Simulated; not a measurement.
# The cost of calculations on C3H7Cl2InO

C3H7Cl2InO has 14 atoms, and is taken here as neutral and with spin multiplicity 1. A run at the CCSD(T)/def2-SVP level (153 basis functions) took 5.5 s, on one NVIDIA H100 GPU and 2 threads of an AMD EPYC 7R13 (Zen 3), building on an earlier run.

Neighbour distances include: In–Cl 2.32 to 2.34 Å, In–O 1.98 Å, C–O 1.42 Å, C–C 1.52 Å. Single points, run with an electronic-structure code. Settings: no search from other starts; core potential; started from an earlier run. Hardware for each run: one NVIDIA H100 GPU and 2 threads of an AMD EPYC 7R13 (Zen 3).

| Method | Basis | Energy (hartree) | Correlation energy (hartree) | HOMO–LUMO gap (eV) | Dipole (D) | Wall time | Notes |
| --- | --- | --- | --- | --- | --- | --- | --- |
| PBE-D4 | def2-TZVP (290 functions) | −1303.90624 | – | 3.20 | 2.22 | 8.5 s | also forces |
| revPBE-D4 | def2-TZVP (290 functions) | −1304.36567 | – | 3.25 | – | 9.0 s |  |
| r²SCAN-D4 | def2-TZVP (290 functions) | −1304.42023 | – | 3.67 | – | 9.5 s |  |
| B3LYP-D4 | def2-TZVP (290 functions) | −1304.63479 | – | 5.01 | – | 9.5 s |  |
| PBE0-D4 | def2-TZVP (290 functions) | −1303.99581 | – | 5.53 | – | 7.5 s |  |
| B2PLYP | def2-TZVP (290 functions) | −1303.87298 | – | – | – | 9.5 s | 18 frozen orbitals |
| MP2 | def2-TZVP (290 functions) | −1302.36423 | −1.38766 | – | – | 8.0 s | 18 frozen orbitals |
| RPA@PBE | def2-TZVP (290 functions) | −1303.07748 | −2.19757 | – | – | 7.0 s | 18 frozen orbitals |
| CCSD(T) | def2-SVP (153 functions) | −1301.49346 | −1.05863 | – | – | 5.5 s | 18 frozen orbitals |

No ratio to PBE-D4/def2-TZVP is drawn for the higher levels, since the runs differ in settings.

The CCSD(T)/def2-SVP run was launched with `dft run in.yaml --threads 2 --pin off --events-out ev --progress --plain --max-ram 32768MiB --backend cuda --devices 0, --max-vram 18GiB`.

Times are wall-clock times, each measured once on a shared host, where other jobs can slow it. Other jobs may have used the GPU too. The times of the program are those of a development build of December 2026. Results belong to these settings; their convergence is not shown here.
